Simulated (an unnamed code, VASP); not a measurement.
# The cost of calculations on Sb2O3

The system is a crystal of composition Sb2O3. A run at the r²SCAN level (10 atoms, 7×7×7 k mesh) finished in 16 min in VASP, with 1 MPI rank on an Intel Xeon.

Starting cell: 10 atoms, space group R-3c, edges of 6.008 Å, angles of 56.7°, 14.15 Å³ per atom. Relaxation of cell and atoms, run with the unnamed code. Settings: plane waves to 420 eV with PAW; a 3×3×3 k mesh; no spin polarisation; PBE. Result: relaxed volume 16.32 Å³/atom, gap 2.20 eV.

Another cell: 10 atoms, space group R-3c, edges of 5.592, 5.592 and 6.072 Å, angles of 62.6°, 90° and 60°, 13.93 Å³ per atom. Single point with forces and stress, run with VASP 6.6.1. Settings: plane waves to 660 eV with PAW (O, Sb); a 7×7×7 k mesh; no spin polarisation. r²SCAN took 16 min with 1 MPI rank on an Intel Xeon. Result: no gap, pressure 19.4 GPa, largest force 1.796 eV/Å.

The forces show that the atoms are well away from equilibrium. The time of r²SCAN includes a first step with PBE, which took 4.9 min.

Each step of the r²SCAN run was launched with `mpirun -np 1 vasp_std > vasp.out`.

Times are wall-clock times, each measured once on a shared host, where other jobs can slow it. Gaps are read on the k mesh, which can miss the band edges. The results hold for the settings shown, and need not be converged.
